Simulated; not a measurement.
# YCoSi2 at 2 levels of theory: results, times and hardware

The system is a crystal of composition YCoSi2. A run at the r²SCAN level (8 atoms, 8×10×10 k mesh) took 3.9 min, on 2 threads of an Intel Xeon at 2.5 GHz (Skylake/Cascade Lake).

Cell: 8 atoms, space group Cmcm, edges of 3.954, 4.023 and 8.338 Å, angles of 104°, 90° and 90°, 16.09 Å³ per atom. Single points with forces, stress, Bader charges and fields on a grid, run with an electronic-structure code. Settings: plane waves to 500 eV with PAW; an 8×10×10 k mesh; no spin polarisation. Hardware for each run: 2 threads of an Intel Xeon at 2.5 GHz (Skylake/Cascade Lake).
- PBE: 3.2 min; no gap, pressure 1.8 GPa, largest force 0.094 eV/Å
- r²SCAN: 3.9 min; no gap, pressure 0.1 GPa, largest force 0.042 eV/Å

No ratio is drawn from the two times, since the runs differ in settings.

The r²SCAN run was launched with `dft run input.yaml --threads 2 --pin off --max-ram 4096MiB --backend cpu --events-out ev --progress --plain --runs-dir out`.

Times are wall-clock times, each measured once on a shared host, where other jobs can slow it. The program was a development build of December 2026, and later builds may differ in speed. Results belong to these settings; their convergence is not shown here.
